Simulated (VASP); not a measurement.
# Timings for W3Al: PBE and PBE0

The system is a crystal of composition W3Al. A run at the PBE0 level (4 atoms, 3×3×3 k mesh) took 16 min in VASP, with 1 MPI rank on an AMD EPYC 9R45 (Zen 5).

Cell: 4 atoms, space group I4/mmm, edges of 4.418, 4.418 and 5.300 Å, angles of 65.4°, 65.4° and 90°, 20.89 Å³ per atom. Single points with forces and stress, run with VASP 6.6.1. Settings: plane waves to 520 eV with PAW (Al, W_sv); no spin polarisation.

| Method | k mesh | Gap (eV) | Pressure (GPa) | Wall time | Hardware |
| --- | --- | --- | --- | --- | --- |
| PBE | 9×9×9 | none | −36.8 | 2.6 min | 1 MPI rank, Intel Xeon Platinum 8259CL (Cascade Lake) |
| PBE0 | 3×3×3 | none | −42.4 | 16 min | 1 MPI rank, AMD EPYC 9R45 (Zen 5) |

No ratio is drawn from the two times, since the runs differ in hardware and settings. The time of PBE0 includes a first step with PBE, which took 12 s.

Each step of the PBE0 run was launched with `mpirun -np 1 vasp_std > vasp.out`.

Each time is the wall time of a single run on a shared host, where other jobs can slow it. The 3×3×3 mesh is coarse, and a denser one would cost more. The results hold for the settings shown, and need not be converged.
